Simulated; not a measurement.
How long does CCSD(T) take for C3HFS?

C3HFS (SMILES F[C]=CC#[S+]) has 6 atoms, and is taken here with a charge of +1 and with spin multiplicity 2. A run at the CCSD(T)/def2-SVP level (79 basis functions) needed 48 s, on 1 thread of an Intel Xeon at 2.5 GHz (Skylake/Cascade Lake).

Neighbour distances: C–S 1.51 Å, C–F 1.26 Å, C–C 1.36 to 1.38 Å, C–H 1.10 Å. Single points, run with an electronic-structure code. Settings: unrestricted. Each one ran with 1 thread of an Intel Xeon at 2.5 GHz (Skylake/Cascade Lake).

Method   Basis                       Energy (hartree)  Correlation energy (hartree)  Wall time  Notes
MP2      def2-TZVPP (180 functions)  −611.64610        −0.79057                      1.7 min    9 frozen orbitals
CCSD(T)  def2-SVP (79 functions)     −611.16345        −0.70631                      48 s       9 frozen orbitals

No ratio is drawn from the two times, since the runs differ in settings. ⟨S²⟩ of the unrestricted determinant reaches 1.29, against 0.75 for a pure spin state. The T1 diagnostic reaches 0.049, so coupled cluster is less dependable here than usual.

Another geometry was used too. Neighbour distances: C–S 1.51 Å, C–F 1.27 Å, C–C 1.33 to 1.37 Å, C–H 1.10 Å. Single point, run with an electronic-structure code. Settings: def2-SVP (79 functions); unrestricted; no search from other starts. r²SCAN-D4 took 6.3 s on 1 thread of an Intel Xeon at 2.5 GHz (Skylake/Cascade Lake). Result: energy −612.09548 hartree.

The CCSD(T)/def2-SVP run was launched with:
    dft run input.yaml --threads 1 --pin off --max-ram 2610MiB --events-out events.jsonl --progress --plain --runs-dir runs

Times are wall-clock times, each measured once on a shared host, where other jobs can slow it. The times of the program are those of a development build of December 2026. Unless noted, its times include a search for a lower state from other starts. The results hold for the settings shown, and need not be converged.
